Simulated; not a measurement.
# The cost of calculations on AlNH4F2

AlNH4F2 has 8 atoms, and is taken here as neutral and with spin multiplicity 1. A run at the CCSD(T)/def2-TZVPP level (191 basis functions) took 55 s, on 2 threads of an Intel Xeon Platinum 8488C (Sapphire Rapids). Every run below took under a minute.

Neighbour distances: Al–F 1.64 Å, Al–N 1.75 Å, N–H 1.01 Å, H–H 0.76 Å. No bond of normal length joins AlNH2F2 and H2, which come within 2.24 Å. Single points, computed with an electronic-structure code. Each one ran with 2 threads of an Intel Xeon Platinum 8488C (Sapphire Rapids).

| Method | Basis | Energy (hartree) | Correlation energy (hartree) | HOMO–LUMO gap (eV) | Wall time | Notes |
| --- | --- | --- | --- | --- | --- | --- |
| LDA | def2-TZVPP (191 functions) | −496.76690 | – | – | 1.0 s |  |
| PBE-D4 | def2-TZVPP (191 functions) | −499.17382 | – | – | 1.4 s |  |
| B97M-V | def2-TZVPP (191 functions) | −499.43040 | – | – | 5.5 s |  |
| r²SCAN-D4 | def2-TZVPP (191 functions) | −499.43638 | – | – | 2.4 s |  |
| HF | STO-3G (28 functions) | −491.21583 | – | – | 0.15 s |  |
| B3LYP-D4 | def2-TZVPP (191 functions) | −499.61111 | – | – | 2.2 s |  |
| PBE0-D4 | def2-TZVPP (191 functions) | −499.20082 | – | 7.81 | 2.3 s |  |
| ωB97M-V | def2-TZVPP (191 functions) | −499.48132 | – | – | 5.5 s |  |
| PBE-QIDH | def2-TZVPP (191 functions) | −499.08757 | – | – | 4.4 s | 8 frozen orbitals |
| MP2 | def2-QZVPP (361 functions) | −498.79385 | −0.89856 | – | 15 s | 8 frozen orbitals |
| RPA@PBE | def2-TZVPP (191 functions) | −499.10202 | −1.27690 | – | 5.5 s | 8 frozen orbitals |
| CCSD(T) | def2-TZVPP (191 functions) | −498.73941 | −0.86537 | – | 55 s | 8 frozen orbitals |

On like hardware and at like settings, PBE-QIDH/def2-TZVPP took about 3.0 times as long as PBE-D4/def2-TZVPP, RPA@PBE/def2-TZVPP about 3.8 times and CCSD(T)/def2-TZVPP about 38 times. No ratio to PBE-D4/def2-TZVPP is drawn for MP2/def2-QZVPP, since the runs differ in settings.

The CCSD(T)/def2-TZVPP run was launched with `dft run in.yaml --threads 2 --pin off --events-out ev --progress --plain --max-ram 4352MiB`.

Each time is the wall time of a single run on a host shared with other jobs, which makes it rough. The program was a development build of December 2026, and later builds may differ in speed. Unless noted, its times include a search for a lower state from other starts. Results belong to these settings; their convergence is not shown here.
